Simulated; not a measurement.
# C2H2FN at 11 levels of theory: results, times and hardware

C2H2FN (SMILES FC1C=N1) has 6 atoms, and is taken here as neutral and with spin multiplicity 1. A run at the CCSD(T)/def2-TZVPP level (152 basis functions) took 22 s, on 2 threads of an Arm Neoverse V1. Every run below took under a minute.

Neighbour distances: C–F 1.36 Å, C–N 1.26 to 1.47 Å, C–C 1.42 Å, C–H 1.08 Å. Single points, computed with an electronic-structure code. Each one ran with 2 threads of an Arm Neoverse V1.

| Method | Basis | Energy (hartree) | Correlation energy (hartree) | HOMO–LUMO gap (eV) | Dipole (D) | Wall time | Notes |
| --- | --- | --- | --- | --- | --- | --- | --- |
| LDA | def2-TZVPP (152 functions) | −230.23685 | – | 4.33 | – | 0.70 s |  |
| BLYP-D4 | def2-TZVPP (152 functions) | −231.98063 | – | 4.46 | – | 1.2 s |  |
| B97M-V | def2-TZVPP (152 functions) | −231.97819 | – | 5.20 | – | 4.7 s |  |
| r²SCAN-D4 | def2-TZVPP (152 functions) | −231.90421 | – | 4.94 | 2.55 | 3.0 s | also forces |
| HSE06-D4 | def2-TZVPP (152 functions) | −231.76208 | – | 6.31 | – | 1.6 s |  |
| PBE0-D4 | def2-TZVPP (152 functions) | −231.77322 | – | 7.11 | – | 1.4 s |  |
| ωB97X-V | def2-TZVPP (152 functions) | −231.94798 | – | 11.98 | – | 4.5 s |  |
| PBE-QIDH | def2-TZVPP (152 functions) | −231.73364 | – | – | – | 2.7 s | 4 frozen orbitals |
| MP2 | def2-QZVPP (288 functions) | −231.62104 | −0.81451 | – | – | 8.5 s | 4 frozen orbitals |
| RPA@PBE | def2-TZVPP (152 functions) | −231.91878 | −1.16375 | – | – | 2.6 s | 4 frozen orbitals |
| CCSD(T) | def2-TZVPP (152 functions) | −231.59622 | −0.79989 | – | – | 22 s | 4 frozen orbitals |

On like hardware and at like settings, PBE-QIDH/def2-TZVPP took about 2.3 times as long as BLYP-D4/def2-TZVPP, RPA@PBE/def2-TZVPP about 2.2 times and CCSD(T)/def2-TZVPP about 18 times. No ratio to BLYP-D4/def2-TZVPP is drawn for r²SCAN-D4/def2-TZVPP or MP2/def2-QZVPP, since the runs differ in settings.

The CCSD(T)/def2-TZVPP run was launched with `dft run in.yaml --threads 2 --pin off --events-out ev --progress --plain --max-ram 4352MiB`.

Each time is the wall time of a single run on a shared host, where other jobs can slow it. The times of the program are those of a development build of December 2026. Unless noted, its times include a search for a lower state from other starts. Results belong to these settings; their convergence is not shown here.
